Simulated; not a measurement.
# Timings for In2TeS: PBE and r²SCAN

The system is a crystal of composition In2TeS. A run at the r²SCAN level (8 atoms, 6×10×6 k mesh) needed 2.2 min, on 4 threads of an Intel Xeon Platinum 8259CL (Cascade Lake).

Cell: 8 atoms, space group Pmma, edges of 8.393, 4.232 and 6.406 Å, angles of 90°, 28.45 Å³ per atom. Single points with forces and stress, run with an electronic-structure code. Settings: no spin polarisation. Hardware for each run: 4 threads of an Intel Xeon Platinum 8259CL (Cascade Lake).

| Method | Basis | k mesh | Gap (eV) | Pressure (GPa) | Largest force (eV/Å) | Wall time | Notes |
| --- | --- | --- | --- | --- | --- | --- | --- |
| PBE | PAW, 420 eV | 2×4×4 | none | −0.2 | 0.013 | 3.7 s |  |
| r²SCAN | PAW, 500 eV | 6×10×6 | none | −1.4 | 0.109 | 2.2 min | also bands on a path, DOS, Bader charges, populations and fields on a grid |

No cost ratio is given, since the runs differ in settings.

The r²SCAN run was launched with `dft run input.yaml --threads 4 --pin off --max-ram 8192MiB --backend cpu --events-out ev --progress --plain --runs-dir out`.

Times are wall-clock times, each measured once on a shared host, where other jobs can slow it. The times of the program are those of a development build of December 2026. Results belong to these settings; their convergence is not shown here.
